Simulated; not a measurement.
# How long does CCSD(T) take for GeSiH3O2Cl?

GeSiH3O2Cl (SMILES O[SiH2][O][Ge][Cl]) has 8 atoms, and is taken here as neutral and with spin multiplicity 1. A run at the CCSD(T)/def2-SVP level (111 basis functions) took 8.7 s, on 2 threads of an Intel Xeon 6975P-C (Granite Rapids). Every run below took under ten seconds.

Neighbour distances include: Ge–Cl 2.27 Å, Ge–O 1.77 Å, Si–O 1.65 to 1.69 Å, Si–H 1.48 to 1.49 Å. Single points, run with an electronic-structure code. Each one ran with 2 threads of an Intel Xeon 6975P-C (Granite Rapids).

| Method | Basis | Energy (hartree) | Correlation energy (hartree) | HOMO–LUMO gap (eV) | Dipole (D) | Wall time | Notes |
| --- | --- | --- | --- | --- | --- | --- | --- |
| PBE0 | def2-TZVPD (250 functions) | −2978.51526 | – | 5.59 | 2.26 | 7.5 s | also forces |
| MP2 | def2-TZVPP (236 functions) | −2976.55793 | −1.01225 | – | – | 5.4 s | 21 frozen orbitals |
| CCSD(T) | def2-SVP (111 functions) | −2975.67262 | −0.85564 | – | – | 8.7 s | 21 frozen orbitals |

No ratio to PBE0/def2-TZVPD is drawn for MP2/def2-TZVPP or CCSD(T)/def2-SVP, since the runs differ in settings.

Another geometry was used too. Neighbour distances include: Ge–Cl 2.19 Å, Ge–O 1.74 Å, Si–O 1.62 to 1.65 Å, Si–H 1.46 Å. Single point, computed with an electronic-structure code. Settings: def2-SVP (111 functions); no search from other starts. r²SCAN-D4 took 1.9 s on 2 threads of an Intel Xeon 6975P-C (Granite Rapids). Result: energy −2978.35385 hartree, HOMO–LUMO gap 4.04 eV.

The CCSD(T)/def2-SVP run was launched with `dft run input.yaml --threads 2 --pin off --max-ram 4350MiB --events-out events.jsonl --progress --plain --runs-dir runs`.

Times are wall-clock times, each measured once on a shared host, where other jobs can slow it. The program was a development build of December 2026, and later builds may differ in speed. Unless noted, its times include a search for a lower state from other starts. The results hold for the settings shown, and need not be converged.
